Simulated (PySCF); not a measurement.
# The cost of calculations on C2H10F3PSi3

C2H10F3PSi3 (SMILES FC(F)(F)C[SiH2]P([SiH3])[SiH3]) has 19 atoms, and is taken here as neutral and with spin multiplicity 1. An NMR calculation at the PBE0/pcSseg-1 level (231 basis functions) took 50 s in PySCF, on 1 thread of an Arm Neoverse V2. Every run below took under a minute.

Neighbour distances include: Si–P 2.26 Å, Si–C 1.90 Å, C–F 1.34 Å, C–C 1.50 Å. NMR calculations, computed with PySCF 2.14.0 (with in-house routines). Settings: pcSseg-1 (231 functions); density fitting. Hardware for each run: 1 thread of an Arm Neoverse V2.
- B97-2: 49 s; mean C shielding 107.9 ppm, mean H shielding 27.78 ppm, HOMO–LUMO gap 7.10 eV
- PBE0 (continuum solvent, water): 50 s; mean C shielding 107.6 ppm, mean H shielding 27.51 ppm, HOMO–LUMO gap 7.40 eV

No ratio is drawn from the two times, since the runs differ in settings.

Each time is the wall time of a single run on a shared host, where other jobs can slow it. Results belong to these settings; their convergence is not shown here.
